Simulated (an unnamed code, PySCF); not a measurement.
# Timings for C4H7F3O: r²SCAN, CCSD(T) and more

C4H7F3O (SMILES CCC(O)C(F)(F)F) has 15 atoms, and is taken here as neutral and with spin multiplicity 1. A run at the CCSD(T)/def2-SVP level (147 basis functions) needed 2.7 min in the unnamed code, on 2 threads of an Intel Xeon at 2.5 GHz (Skylake/Cascade Lake).

Neighbour distances include: C–F 1.33 to 1.34 Å, C–O 1.40 Å, C–C 1.52 Å, O–H 0.97 Å. Single points, computed with the unnamed code. Each one ran with 2 threads of an Intel Xeon at 2.5 GHz (Skylake/Cascade Lake).
- MP2 (def2-TZVPP, 346 functions; 8 frozen orbitals): 47 s; energy −530.62822 hartree, correlation energy −1.65930 hartree
- CCSD(T) (def2-SVP, 147 functions; 8 frozen orbitals): 2.7 min; energy −529.70779 hartree, correlation energy −1.37677 hartree

No cost ratio is given, since the runs differ in settings.

Another geometry was used too. Neighbour distances include: C–F 1.33 to 1.35 Å, C–O 1.40 Å, C–C 1.52 to 1.54 Å, O–H 0.97 Å. TDDFT calculation with polarisability and fields on a grid, run with PySCF 2.14.0 (with in-house routines). Settings: def2-SVPD (228 functions); density fitting; PBE0 (6 singlets and 2 triplets). Result: lowest singlet excitation 7.71 eV, HOMO–LUMO gap 9.25 eV.

Another geometry was used too. Neighbour distances include: C–F 1.34 to 1.35 Å, C–O 1.40 Å, C–C 1.52 to 1.54 Å, O–H 0.97 Å. Single point, computed with the unnamed code. Settings: def2-SVP (147 functions); no search from other starts. r²SCAN-D4 took 2.1 s on 4 threads of an Arm Neoverse V1. Result: energy −530.74975 hartree.

The CCSD(T)/def2-SVP run was launched with `dft run input.yaml --threads 2 --pin off --max-ram 5220MiB --events-out events.jsonl --progress --plain --runs-dir runs`.

Times are wall-clock times, each measured once on a host shared with other jobs, which makes it rough. The times of the unnamed code are those of a development build of December 2026. Unless noted, its times include a search for a lower state from other starts. Results belong to these settings; their convergence is not shown here.
